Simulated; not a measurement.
Timings for C2H2NSi: PBE, CCSD(T) and more

C2H2NSi has 6 atoms, and is taken here as neutral and with spin multiplicity 2. A run at the CCSD(T)/def2-TZVPP level (163 basis functions) finished in 2.1 min, on 2 threads of an Arm Neoverse V1.

Neighbour distances: Si–N 1.94 Å, Si–C 1.71 Å, C–N 1.15 Å, C–H 1.07 to 1.08 Å. Single points, run with an electronic-structure code. Settings: def2-TZVPP (163 functions); unrestricted. Hardware for each run: 2 threads of an Arm Neoverse V1.

Method     Energy (hartree)  Correlation energy (hartree)  Wall time  Notes
PBE-D4     −421.23701        –                             3.2 s
r²SCAN-D4  −421.43777        –                             8.5 s
B3LYP-D4   −421.57069        –                             6.0 s
PBE0-D4    −421.25677        –                             7.0 s
ωB97M-V    −421.47243        –                             16 s
CCSD(T)    −420.81506        −0.63026                      2.1 min    8 frozen orbitals

No ratio to PBE-D4 is drawn for the higher levels, because of different settings or searches for a lower state. ⟨S²⟩ of the unrestricted determinant reaches 1.29, against 0.75 for a pure spin state. The T1 diagnostic reaches 0.056, so coupled cluster is less dependable here than usual.

The CCSD(T) run was launched with:
    dft run in.yaml --threads 2 --pin off --events-out ev --progress --plain --max-ram 4352MiB

Times are wall-clock times, each measured once on a host shared with other jobs, which makes it rough. The program was a development build of December 2026, and later builds may differ in speed. Unless noted, its times include a search for a lower state from other starts. The results hold for the settings shown, and need not be converged.
